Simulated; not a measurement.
C3H7BFN at 2 levels of theory: results, times and hardware

C3H7BFN (SMILES CC#C[BH-]([NH3+])F) has 13 atoms, and is taken here as neutral and with spin multiplicity 3, which need not be its ground state. A run at the PBE0/def2-SVPD level (179 basis functions) finished in 28 s, on 2 threads of an Intel Xeon at 2.7 GHz.

Neighbour distances include: B–F 1.40 Å, C–C 1.22 to 1.45 Å, B–N 1.67 Å, B–C 1.57 Å. Single point, computed with an electronic-structure code. Settings: def2-SVPD (179 functions); unrestricted. PBE0 took 28 s on 2 threads of an Intel Xeon at 2.7 GHz. Result: energy −297.27412 hartree.

Another geometry was used too. Neighbour distances include: B–F 1.39 Å, C–C 1.20 to 1.45 Å, B–N 1.70 Å, B–C 1.55 Å. Single point, run with an electronic-structure code. Settings: def2-SVP (119 functions); unrestricted; no search from other starts. r²SCAN-D4 took 6.0 s on 2 threads of an Intel Xeon at 2.7 GHz. Result: energy −297.41866 hartree.

The PBE0/def2-SVPD run was launched with:
    dft run input.yaml --threads 2 --pin off --max-ram 4350MiB --events-out events.jsonl --progress --plain --runs-dir runs

Each time is the wall time of a single run on a shared host, where other jobs can slow it. The program was a development build of December 2026, and later builds may differ in speed. Unless noted, its times include a search for a lower state from other starts. The results hold for the settings shown, and need not be converged.
